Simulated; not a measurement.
# What SVWN5 and LC-ωPBE cost for CH7ClN2Si

CH7ClN2Si (SMILES N[SiH](N)CCl) has 12 atoms, and is taken here as neutral and with spin multiplicity 3, which need not be its ground state. A run at the LC-ωPBE/aug-cc-pVTZ level (399 basis functions) finished in 34 s, on 4 threads of an Intel Xeon Platinum 8375C (Ice Lake).

Neighbour distances include: C–Cl 1.79 Å, Si–N 1.71 Å, Si–C 1.89 Å, Si–H 1.49 Å. Single points with forces, computed with an electronic-structure code. Settings: unrestricted. Hardware for each run: 4 threads of an Intel Xeon Platinum 8375C (Ice Lake).
- SVWN5 (def2-mTZVPP, 156 functions): 8.0 s; energy −897.53227 hartree, dipole 2.36 D
- LC-ωPBE (aug-cc-pVTZ, 399 functions): 34 s; energy −901.14874 hartree, dipole 1.54 D

No cost ratio is given, since the runs differ in settings.

The LC-ωPBE/aug-cc-pVTZ run was launched with `dft run in.yaml --threads 4 --pin off --events-out ev --progress --plain --max-ram 10444MiB`.

Each time is the wall time of a single run on a shared host, where other jobs can slow it. The program was a development build of December 2026, and later builds may differ in speed. Unless noted, its times include a search for a lower state from other starts. The results hold for the settings shown, and need not be converged.
